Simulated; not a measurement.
# What HF and r²SCAN cost for CH3Al2F

CH3Al2F (SMILES [F][AlH-]1[CH2][Al+]1) has 7 atoms, and is taken here as neutral and with spin multiplicity 3, which need not be its ground state. A run at the r²SCAN-D4/def2-SVP level (79 basis functions) finished in 6.3 s, on 1 thread of an Arm Neoverse V1.

Neighbour distances include: Al–Al 2.60 Å, Al–F 1.66 Å, Al–C 2.03 to 2.10 Å, Al–H 1.56 Å. Single points, computed with an electronic-structure code. Settings: unrestricted. Hardware for each run: 1 thread of an Arm Neoverse V1.
- r²SCAN-D4 (def2-SVP, 79 functions; no search from other starts): 6.3 s; energy −624.20498 hartree
- HF (STO-3G, 31 functions): 0.39 s; energy −615.09797 hartree

No ratio is drawn from the two times, since the runs differ in settings.

The r²SCAN-D4/def2-SVP run was launched with `dft run input.yaml --threads 1 --pin off --max-ram 2610MiB --events-out events.jsonl --progress --plain --runs-dir runs`.

Times are wall-clock times, each measured once on a host shared with other jobs, which makes it rough. The program was a development build of December 2026, and later builds may differ in speed. Unless noted, its times include a search for a lower state from other starts. The results hold for the settings shown, and need not be converged.
